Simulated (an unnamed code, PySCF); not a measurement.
# C4H2F2O2: results and run times by method

C4H2F2O2 (SMILES O=C1OCC(F)=C1F) has 10 atoms, and is taken here as neutral and with spin multiplicity 1. A run at the CCSD(T)/def2-SVP level (122 basis functions) needed 26 s in the unnamed code, on 2 threads of an Intel Xeon at 2.7 GHz.

Neighbour distances: C–F 1.32 Å, C–O 1.19 to 1.41 Å, C–C 1.33 to 1.50 Å, C–H 1.10 Å. NMR calculations, run with PySCF 2.14.0 (with in-house routines). Settings: density fitting. Each one ran with 1 thread of an Arm Neoverse V2.
- PBE (pcSseg-1, 146 functions): mean C shielding 48.7 ppm, mean H shielding 26.73 ppm, HOMO–LUMO gap 4.59 eV
- PBE0 (Sadlej pVTZ, 210 functions; continuum solvent, cyclohexane): mean C shielding 62.3 ppm, mean H shielding 27.06 ppm, HOMO–LUMO gap 6.87 eV

Another geometry was used too. Neighbour distances: C–F 1.32 Å, C–O 1.20 to 1.42 Å, C–C 1.34 to 1.49 Å, C–H 1.10 Å. Single points, run with the unnamed code. Hardware for each run: 2 threads of an Intel Xeon at 2.7 GHz.
- MP2 (def2-TZVPP, 276 functions; 8 frozen orbitals): 9.9 s; energy −502.97345 hartree, correlation energy −1.56148 hartree
- CCSD(T) (def2-SVP, 122 functions; 8 frozen orbitals): 26 s; energy −502.09600 hartree, correlation energy −1.29543 hartree

No cost ratio is given, since the runs differ in settings.

Neighbour distances: C–F 1.32 Å, C–O 1.19 to 1.41 Å, C–C 1.33 to 1.50 Å, C–H 1.10 Å. Single point, run with the unnamed code. Settings: def2-SVP (122 functions); no search from other starts. r²SCAN-D4 took 2.6 s on 2 threads of an Intel Xeon at 2.7 GHz. Result: energy −503.10395 hartree.

The CCSD(T)/def2-SVP run was launched with `dft run input.yaml --threads 2 --pin off --max-ram 4350MiB --events-out events.jsonl --progress --plain --runs-dir runs`.

Times are wall-clock times, each measured once on a shared host, where other jobs can slow it. The unnamed code was a development build of December 2026, and later builds may differ in speed. Unless noted, its times include a search for a lower state from other starts. Results belong to these settings; their convergence is not shown here.
